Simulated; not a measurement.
# How long does CCSD(T) take for CH5S2?

CH5S2 has 8 atoms, and is taken here with a charge of +1 and with spin multiplicity 1. A run at the CCSD(T)/def2-TZVPP level (185 basis functions) took 45 s, on 2 threads of an Arm Neoverse V1. Every run below took under a minute.

Neighbour distances: S–S 2.14 Å, C–S 1.61 Å, S–H 1.35 Å, C–H 1.08 to 1.09 Å. Single points, computed with an electronic-structure code. Settings: def2-TZVPP (185 functions). Each one ran with 2 threads of an Arm Neoverse V1.
- PBE-D4: 2.1 s; energy −836.74497 hartree
- r²SCAN-D4: 4.9 s; energy −837.05579 hartree
- B3LYP-D4: 3.5 s; energy −837.17744 hartree
- PBE0-D4: 3.0 s; energy −836.80683 hartree, HOMO–LUMO gap 5.01 eV
- ωB97M-V: 10 s; energy −837.04356 hartree
- CCSD(T) (11 frozen orbitals): 45 s; energy −836.08773 hartree, correlation energy −0.62126 hartree

At the same numerical settings on the same kind of machine, r²SCAN-D4 took about 2.3 times as long as PBE-D4, ωB97M-V about 4.8 times and CCSD(T) about 21 times.

The CCSD(T) run was launched with `dft run in.yaml --threads 2 --pin off --events-out ev --progress --plain --max-ram 4352MiB`.

Times are wall-clock times, each measured once on a shared host, where other jobs can slow it. The times of the program are those of a development build of December 2026. Unless noted, its times include a search for a lower state from other starts. The results hold for the settings shown, and need not be converged.
